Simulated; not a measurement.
# CHOS: results and run times by method

CHOS (SMILES O=[C-]S) has 4 atoms, and is taken here with a charge of −1 and with spin multiplicity 1. A geometry optimisation at the PBE0-D4/def2-TZVPD level (132 basis functions) needed 24 s, on 2 threads of an Arm Neoverse V1. Every run below took under a minute.

Neighbour distances: C–S 2.14 Å, C–O 1.19 Å, S–H 1.33 Å. Single points, computed with an electronic-structure code. Each run used 2 threads of an Arm Neoverse V1.

| Method | Basis | Energy (hartree) | Wall time | Notes |
| --- | --- | --- | --- | --- |
| r²SCAN-D4 | def2-SVPD (78 functions) | −511.84730 | 0.85 s | no search from other starts |
| HF | STO-3G (20 functions) | −504.77930 | 0.06 s |  |

No cost ratio is given, since the runs differ in settings.

Neighbour distances at the start: C–S 2.14 Å, C–O 1.19 Å, S–H 1.33 Å. Geometry optimisation, computed with an electronic-structure code. Settings: def2-TZVPD (132 functions). PBE0-D4 took 24 s on 2 threads of an Arm Neoverse V1. Result: energy −511.93692 hartree.

The PBE0-D4/def2-TZVPD run was launched with `dft run in.yaml --threads 2 --pin off --events-out ev --progress --plain --max-ram 4352MiB`.

Times are wall-clock times, each measured once on a host shared with other jobs, which makes it rough. The program was a development build of December 2026, and later builds may differ in speed. Unless noted, its times include a search for a lower state from other starts. Results belong to these settings; their convergence is not shown here.
